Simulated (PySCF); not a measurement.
# The cost of calculations on C5H8OS

C5H8OS (SMILES CSC1CCC1=O) has 15 atoms, and is taken here as neutral and with spin multiplicity 1. An NMR calculation at the PBE0/pcSseg-1 level (166 basis functions) finished in 20 s in PySCF, on 1 thread of an Arm Neoverse V1.

Neighbour distances: C–S 1.81 to 1.83 Å, C–O 1.20 Å, C–C 1.51 to 1.54 Å, C–H 1.08 to 1.09 Å. NMR calculations, computed with PySCF 2.14.0 (with in-house routines). Settings: pcSseg-1 (166 functions); density fitting. Hardware for each run: 1 thread of an Arm Neoverse V1.
- LC-ωPBE: 34 s; mean C shielding 120.8 ppm, mean H shielding 29.25 ppm, HOMO–LUMO gap 10.44 eV
- PBE0 (also field gradients): 20 s; mean C shielding 116.3 ppm, mean H shielding 29.09 ppm, HOMO–LUMO gap 5.36 eV

No cost ratio is given, since the runs differ in settings.

Times are wall-clock times, each measured once on a host shared with other jobs, which makes it rough. The results hold for the settings shown, and need not be converged.
